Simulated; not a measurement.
WHSOClF2: results and run times by method

WHSOClF2 (SMILES [OH][W]([F])([F])(=[S])[Cl]) has 7 atoms, and is taken here as neutral and with spin multiplicity 1. A run at the CCSD(T)/def2-TZVPP level (247 basis functions) took 9.4 min, on 4 threads of an Intel Xeon at 2.5 GHz. Every run below took under ten minutes.

Neighbour distances include: W–Cl 2.25 Å, W–S 2.14 Å, W–F 1.84 to 1.91 Å, W–O 1.86 Å. Single points, run with an electronic-structure code. Settings: core potential. Each run used 4 threads of an Intel Xeon at 2.5 GHz.

Method        Basis                       Energy (hartree)  Correlation energy (hartree)  HOMO–LUMO gap (eV)  Dipole (D)  Wall time  Notes
BLYP-D4       def2-TZVPP (247 functions)  −1201.38384       –                             3.04                –           6.0 s
revPBE-D4     def2-TZVPP (247 functions)  −1201.24058       –                             3.10                –           5.5 s
B97M-V        def2-TZVPP (247 functions)  −1201.07727       –                             3.48                –           18 s
r²SCAN-D4     def2-TZVPP (247 functions)  −1201.26841       –                             3.38                2.65        15 s       also forces
CAM-B3LYP-D4  def2-TZVPP (247 functions)  −1201.28878       –                             7.20                –           13 s
HSE06-D4      def2-TZVPP (247 functions)  −1200.79073       –                             4.17                –           11 s
PBE0-D4       def2-TZVPP (247 functions)  −1200.81720       –                             4.93                –           11 s
PBE-QIDH      def2-TZVPP (247 functions)  −1200.50926       –                             –                   –           23 s       13 frozen orbitals
MP2           def2-QZVPP (422 functions)  −1199.89616       −1.79384                      –                   –           56 s       13 frozen orbitals
RPA@PBE       def2-TZVPP (247 functions)  −1200.33700       −2.38657                      –                   –           16 s       13 frozen orbitals
CCSD(T)       def2-TZVPP (247 functions)  −1199.74171       −1.67744                      –                   –           9.4 min    13 frozen orbitals

At the same numerical settings on the same kind of machine, PBE-QIDH/def2-TZVPP took about 3.7 times as long as BLYP-D4/def2-TZVPP, RPA@PBE/def2-TZVPP about 2.7 times and CCSD(T)/def2-TZVPP about 93 times. No ratio to BLYP-D4/def2-TZVPP is drawn for r²SCAN-D4/def2-TZVPP or MP2/def2-QZVPP, since the runs differ in settings.

The CCSD(T)/def2-TZVPP run was launched with:
    dft run in.yaml --threads 4 --pin off --events-out ev --progress --plain --max-ram 10444MiB

Each time is the wall time of a single run on a shared host, where other jobs can slow it. The program was a development build of December 2026, and later builds may differ in speed. Unless noted, its times include a search for a lower state from other starts. Results belong to these settings; their convergence is not shown here.
